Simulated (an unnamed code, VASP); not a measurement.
# Si16O32F: results and run times by method

The system is a supercell of composition Si16O32F with a charge of −1 per cell. A run at the HSE06 level (49 atoms, 1×1×1 k mesh) needed 15 s in the unnamed code, on 8 threads of an Intel Xeon Platinum 8488C (Sapphire Rapids).

Cell: 49 atoms, edges of 10.098 Å, angles of 119.6°, 119.6° and 90.7°, 14.95 Å³ per atom. Single points with forces, run with the unnamed code. Settings: no spin polarisation. Hardware for each run: 8 threads of an Intel Xeon Platinum 8488C (Sapphire Rapids).

| Method | Basis | k mesh | Gap (eV) | Largest force (eV/Å) | Wall time |
| --- | --- | --- | --- | --- | --- |
| PBE | PAW (an earlier set), 420 eV | 1×1×1 shifted | 6.21 | 0.059 | 2.8 s |
| r²SCAN | PAW (an earlier set), 500 eV | 1×1×1 | 5.61 | 0.491 | 3.4 s |
| HSE06 | PAW (an earlier set), 420 eV | 1×1×1 | 6.88 | 0.555 | 15 s |

No ratio to PBE is drawn for r²SCAN or HSE06, since the runs differ in settings.

Cell: 49 atoms, edges of 10.098 Å, angles of 119.6°, 119.6° and 90.7°, 14.95 Å³ per atom. Its atoms' positions may differ from those above. Single points with forces and stress, run with VASP 6.6.1. Settings: plane waves to 520 eV with PAW (F, O, Si); a 1×1×1 k mesh; no spin polarisation.

| Method | Largest force (eV/Å) | Notes |
| --- | --- | --- |
| PBE | 0.139 |  |
| HSE06 | 0.483 | PRECFOCK = Fast |

The HSE06 (unnamed code) run was launched with `dft run input.yaml --threads 8 --pin off --max-ram 18841MiB --backend cpu --events-out ev --progress --plain --runs-dir out`.

Each time is the wall time of a single run on a shared host, where other jobs can slow it. The unnamed code was a development build of December 2026, and later builds may differ in speed. Gaps lie between the cell's highest filled and lowest empty level on the k mesh. The 1×1×1 mesh is coarse, and a denser one would cost more. The results hold for the settings shown, and need not be converged.
